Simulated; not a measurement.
What r²SCAN and CCSD(T) cost for CHClGe2

CHClGe2 has 5 atoms, and is taken here as neutral and with spin multiplicity 1. A run at the CCSD(T)/def2-SVP level (101 basis functions) finished in 6.0 s, on 2 threads of an Intel Xeon 6975P-C (Granite Rapids). Every run below took under ten seconds.

Neighbour distances: Ge–Cl 2.26 Å, Ge–C 1.80 to 1.97 Å, C–H 1.09 Å. Single points, run with an electronic-structure code. Each one ran with 2 threads of an Intel Xeon 6975P-C (Granite Rapids).

Method   Basis                       Energy (hartree)  Correlation energy (hartree)  HOMO–LUMO gap (eV)  Dipole (D)  Wall time  Notes
PBE0     def2-TZVPD (200 functions)  −4652.20555       –                             3.67                4.15        5.4 s      also forces
MP2      def2-TZVPP (183 functions)  −4649.49231       −0.79789                      –                   –           3.9 s      24 frozen orbitals
CCSD(T)  def2-SVP (101 functions)    −4648.67868       −0.71530                      –                   –           6.0 s      24 frozen orbitals

No ratio to PBE0/def2-TZVPD is drawn for MP2/def2-TZVPP or CCSD(T)/def2-SVP, since the runs differ in settings.

Another geometry was used too. Neighbour distances: Ge–Cl 2.18 Å, Ge–C 1.81 to 1.98 Å, C–H 1.08 Å. Single point, run with an electronic-structure code. Settings: def2-SVP (101 functions); no search from other starts. r²SCAN-D4 took 1.0 s on 2 threads of an Intel Xeon 6975P-C (Granite Rapids). Result: energy −4652.13964 hartree, HOMO–LUMO gap 2.21 eV.

The CCSD(T)/def2-SVP run was launched with:
    dft run input.yaml --threads 2 --pin off --max-ram 4350MiB --events-out events.jsonl --progress --plain --runs-dir runs

Times are wall-clock times, each measured once on a host shared with other jobs, which makes it rough. The program was a development build of December 2026, and later builds may differ in speed. Unless noted, its times include a search for a lower state from other starts. The results hold for the settings shown, and need not be converged.
